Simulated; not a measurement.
# Timings for Ga35PN36: PBE, HSE06 and more

The system is a supercell of composition Ga35PN36 with a charge of +1 per cell. A run at the HSE06 level (72 atoms, 1×1×1 shifted k mesh) finished in 79 s, on one NVIDIA H100 GPU and 4 threads of an AMD EPYC 7R13 (Zen 3), building on an earlier run. Every run below took under five minutes.

Cell: 72 atoms, edges of 9.656, 9.656 and 10.487 Å, angles of 90°, 90° and 120°, 11.76 Å³ per atom. Single points with forces, run with an electronic-structure code. Settings: spin-polarised; total moment held. Each one ran with one NVIDIA H100 GPU and 4 threads of an AMD EPYC 7R13 (Zen 3).
- PBE (plane waves to 420 eV with PAW (an earlier set); 2×2×2 shifted mesh; started from an earlier run; also populations, field gradients and analysis of states): 30 s; no gap, largest force 0.134 eV/Å, net moment 1.00 μB
- r²SCAN (plane waves to 500 eV with PAW (an earlier set); 2×2×2 shifted mesh): 10 s; no gap, largest force 0.198 eV/Å, net moment 1.00 μB
- HSE06 (plane waves to 420 eV with PAW (an earlier set); 1×1×1 shifted mesh; started from an earlier run; also populations, field gradients and analysis of states): 79 s; gap 0.35 eV, largest force 0.238 eV/Å, net moment 1.00 μB

No ratio to PBE is drawn for r²SCAN or HSE06, since the runs differ in settings. At one k point in this cell, the results of HSE06 may be off.

Times are wall-clock times, each measured once on a shared host, where other jobs can slow it. Other jobs may have used the GPU too. The program was a development build of December 2026, and later builds may differ in speed. With spin, its times can include a search for a lower state. Gaps lie between the cell's highest filled and lowest empty level on the k mesh. The 1×1×1 mesh is coarse, and a denser one would cost more. Results belong to these settings; their convergence is not shown here.
